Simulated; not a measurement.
# Ga6: results and run times by method

Ga6 has 6 atoms, and is taken here with a charge of +1 and with spin multiplicity 2. A run at the PBE0-D4/def2-SVP level (192 basis functions) finished in 25 s, on 4 threads of an Arm Neoverse V2. Every run below took under a minute.

Neighbour distances: Ga–Ga 2.51 to 2.58 Å. Single points, computed with an electronic-structure code. Settings: def2-SVP (192 functions); unrestricted; no search from other starts. Hardware for each run: 4 threads of an Arm Neoverse V2.

| Method | Energy (hartree) | Wall time | Notes |
| --- | --- | --- | --- |
| PBE-D4 | −11545.78565 | 8.5 s | started from an earlier run |
| BHLYP-D4 | −11547.32810 | 30 s | started from an earlier run |
| PBE0-D4 | −11545.98282 | 25 s |  |

No ratio to PBE-D4 is drawn for BHLYP-D4 or PBE0-D4, because of different settings or a start from an earlier run.

The PBE0-D4 run was launched with `dft run in.yaml --threads 4 --pin off --events-out ev --progress --plain --max-ram 4787MiB`.

Times are wall-clock times, each measured once on a host shared with other jobs, which makes it rough. The times of the program are those of a development build of December 2026. The results hold for the settings shown, and need not be converged.
